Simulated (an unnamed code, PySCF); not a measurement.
# C4H6O4S: results and run times by method

C4H6O4S (SMILES O=COC1CCS1(=O)=O) has 15 atoms, and is taken here as neutral and with spin multiplicity 1.

Neighbour distances include: S–O 1.43 Å, C–S 1.84 to 1.86 Å, C–O 1.19 to 1.40 Å, C–C 1.53 Å. Single points, run with the unnamed code. Each one ran with 4 threads of an AMD EPYC 9R45 (Zen 5).
- r²SCAN-D4 (def2-SVP, 160 functions; no search from other starts): 0.98 s; energy −854.30714 hartree
- HF (STO-3G, 55 functions): 0.18 s; energy −841.24750 hartree

No ratio is drawn from the two times, since the runs differ in settings.

Another geometry was used too. Neighbour distances include: S–O 1.43 Å, C–S 1.84 to 1.87 Å, C–O 1.19 to 1.40 Å, C–C 1.53 Å. TDDFT calculation with polarisability, computed with PySCF 2.14.0 (with in-house routines). Settings: def2-SVPD (247 functions); density fitting; PBE0 (6 singlets and 2 triplets). Result: lowest singlet excitation 5.94 eV, HOMO–LUMO gap 7.75 eV.

The r²SCAN-D4/def2-SVP run was launched with `dft run input.yaml --threads 4 --pin off --max-ram 7830MiB --events-out events.jsonl --progress --plain --runs-dir runs`.

Times are wall-clock times, each measured once on a shared host, where other jobs can slow it. The times of the unnamed code are those of a development build of December 2026. Unless noted, its times include a search for a lower state from other starts. The results hold for the settings shown, and need not be converged.
